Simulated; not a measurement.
# What CAM-B3LYP and r²SCANh cost for C2H3ClO

C2H3ClO (SMILES OC=CCl) has 7 atoms, and is taken here as neutral and with spin multiplicity 3, which need not be its ground state. A run at the r²SCANh-D3(BJ)/6-31++G** level (94 basis functions) finished in 7.0 s, on 2 threads of an Arm Neoverse V1. Every run below took under ten seconds.

Neighbour distances include: C–Cl 1.73 Å, C–O 1.34 Å, C–C 1.33 Å, O–H 0.97 Å. Single points, computed with an electronic-structure code. Settings: unrestricted. Each one ran with 2 threads of an Arm Neoverse V1.
- CAM-B3LYP-D3(BJ)-ATM (6-31G, 46 functions): 1.5 s; energy −613.10235 hartree
- r²SCANh-D3(BJ) (6-31++G**, 94 functions; also forces): 7.0 s; energy −613.13114 hartree, dipole 0.88 D

No cost ratio is given, since the runs differ in settings.

The r²SCANh-D3(BJ)/6-31++G** run was launched with `dft run in.yaml --threads 2 --pin off --events-out ev --progress --plain --max-ram 4352MiB`.

Times are wall-clock times, each measured once on a shared host, where other jobs can slow it. The times of the program are those of a development build of December 2026. Unless noted, its times include a search for a lower state from other starts. The results hold for the settings shown, and need not be converged.
